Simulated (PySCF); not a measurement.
# Timings for C5H6NS: BLYP and PBE0

C5H6NS (SMILES N#CCC1([S-])CC1) has 13 atoms, and is taken here with a charge of −1 and with spin multiplicity 1. An NMR calculation at the PBE0/6-31++G** level (166 basis functions) finished in 17 s in PySCF, on 1 thread of an Arm Neoverse V1. Every run below took under a minute.

Neighbour distances: C–S 1.77 Å, C–N 1.15 Å, C–C 1.43 to 1.54 Å, C–H 1.08 to 1.10 Å. NMR calculations, run with PySCF 2.14.0 (with in-house routines). Settings: density fitting. Each run used 1 thread of an Arm Neoverse V1.

| Method | Basis | Mean C shielding (ppm) | Mean H shielding (ppm) | HOMO–LUMO gap (eV) | Wall time | Notes |
| --- | --- | --- | --- | --- | --- | --- |
| BLYP | pcSseg-1 (156 functions) | 129.8 | 30.43 | 2.51 | 26 s | also field gradients and a triplet excitation |
| PBE0 | 6-31++G** (166 functions) | 154.0 | 30.47 | 3.52 | 17 s |  |

No ratio is drawn from the two times, since the runs differ in settings.

Each time is the wall time of a single run on a shared host, where other jobs can slow it. Results belong to these settings; their convergence is not shown here.
